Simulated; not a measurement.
# The cost of calculations on C2H8BNNa

C2H8BNNa has 13 atoms, and is taken here with a charge of +1 and with spin multiplicity 1. A run at the r²SCAN-D4/def2-SVP level (111 basis functions) finished in 2.4 s, on 2 threads of an Arm Neoverse V1. Every run below took under ten seconds.

Neighbour distances include: C–N 1.49 Å, C–C 1.53 Å, B–N 1.62 Å, B–C 1.63 Å. Single points, run with an electronic-structure code. Each one ran with 2 threads of an Arm Neoverse V1.

| Method | Basis | Energy (hartree) | Wall time | Notes |
| --- | --- | --- | --- | --- |
| r²SCAN-D4 | def2-SVP (111 functions) | −322.42906 | 2.4 s | no search from other starts |
| HF | STO-3G (37 functions) | −317.41017 | 0.16 s |  |

No ratio is drawn from the two times, since the runs differ in settings.

The r²SCAN-D4/def2-SVP run was launched with `dft run input.yaml --threads 2 --pin off --max-ram 4350MiB --events-out events.jsonl --progress --plain --runs-dir runs`.

Times are wall-clock times, each measured once on a host shared with other jobs, which makes it rough. The times of the program are those of a development build of December 2026. Unless noted, its times include a search for a lower state from other starts. Results belong to these settings; their convergence is not shown here.
